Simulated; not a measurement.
# What PBEsol and r²SCAN cost for Li2Se

The system is a crystal of composition Li2Se. A relaxation of cell and atoms at the r²SCAN+rVV10 level (6 atoms, 6×6×4 k mesh) took 23 s, on 2 threads of an AMD EPYC 7R13 (Zen 3). Every run below took under a minute.

Starting cell: 6 atoms, space group P6_3/mmc, edges of 4.233, 4.233 and 6.107 Å, angles of 90°, 90° and 120°, 15.80 Å³ per atom. Relaxation of cell and atoms, run with an electronic-structure code. Settings: plane waves to 500 eV with PAW; a 6×6×4 k mesh; no spin polarisation. r²SCAN+rVV10 took 23 s on 2 threads of an AMD EPYC 7R13 (Zen 3). Result: relaxed volume 16.15 Å³/atom, gap 3.32 eV.

Starting cell: 12 atoms, space group P1, edges of 7.961, 3.978 and 7.400 Å, angles of 89.8°, 91.3° and 118.9°, 17.09 Å³ per atom. Relaxation of cell and atoms, run with an electronic-structure code. Settings: plane waves to 420 eV with PAW; a 6×6×2 k mesh; no spin polarisation. PBEsol took 33 s on one NVIDIA H100 GPU and 2 threads of an AMD EPYC 7R13 (Zen 3). Result: relaxed volume 17.74 Å³/atom, gap 2.57 eV.

The r²SCAN+rVV10 run was launched with `dft run input.yaml --threads 2 --pin off --max-ram 20275MiB --backend cpu --events-out ev --progress --plain --runs-dir out`.

Each time is the wall time of a single run on a host shared with other jobs, which makes it rough. Other jobs may have used the GPU too. The program was a development build of December 2026, and later builds may differ in speed. Gaps are read on the k mesh, which can miss the band edges. The results hold for the settings shown, and need not be converged.
